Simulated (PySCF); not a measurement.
How long does PBE0 take for C7H9B?

C7H9B has 17 atoms, and is taken here as neutral and with spin multiplicity 1. An NMR calculation at the PBE0/6-31++G** level (198 basis functions) needed 27 s in PySCF, on 1 thread of an Arm Neoverse V1. Every run below took under a minute.

Neighbour distances: C–C 1.34 to 1.53 Å, B–C 1.56 Å, C–H 1.09 to 1.13 Å, B–H 1.21 Å. NMR calculations, computed with PySCF 2.14.0 (with in-house routines). Settings: density fitting. Each run used 1 thread of an Arm Neoverse V1.

Method  Basis                      Mean C shielding (ppm)  Mean H shielding (ppm)  HOMO–LUMO gap (eV)  Wall time
revPBE  pcSseg-1 (181 functions)   122.5                   27.30                   3.29                36 s
PBE0    6-31++G** (198 functions)  141.1                   27.27                   5.24                27 s

No cost ratio is given, since the runs differ in settings.

Times are wall-clock times, each measured once on a shared host, where other jobs can slow it. The results hold for the settings shown, and need not be converged.
